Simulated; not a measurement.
# What HF and PBE0 cost for TaH3OCl3F

TaH3OCl3F has 9 atoms, and is taken here as neutral and with spin multiplicity 1. A geometry optimisation at the PBE0-D4/def2-SVP level (129 basis functions) finished in 45 s, on 4 threads of an Arm Neoverse V1.

Neighbour distances at the start: Ta–Cl 2.27 to 2.31 Å, Ta–F 1.88 Å, Ta–H 1.78 Å, O–H 0.97 to 0.98 Å. No bond of normal length joins TaHCl3F and H2O, which come within 1.87 Å. Geometry optimisation, computed with an electronic-structure code. Settings: def2-SVP (129 functions); core potential. PBE0-D4 took 45 s on 4 threads of an Arm Neoverse V1. Result: energy −1613.54623 hartree, dipole 4.20 D.

Neighbour distances at the start: Ta–Cl 2.29 to 2.34 Å, Ta–F 1.88 Å, Ta–H 1.78 Å, O–H 0.95 to 0.97 Å. No bond of normal length joins TaHCl3F and H2O, which come within 1.87 Å. Geometry optimisation, computed with an electronic-structure code. Settings: def2-SVP (129 functions); core potential. HF took 81 s on 2 threads of an AMD EPYC 7R43 (Zen 3). Result: energy −1610.60745 hartree, dipole 4.94 D.

The PBE0-D4 run was launched with `dft run input.yaml --threads 4 --pin off --max-ram 5120MiB --backend cpu --events-out ev --progress --plain --runs-dir out`.

Times are wall-clock times, each measured once on a host shared with other jobs, which makes it rough. The program was a development build of December 2026, and later builds may differ in speed. Unless noted, its times include a search for a lower state from other starts. The results hold for the settings shown, and need not be converged.
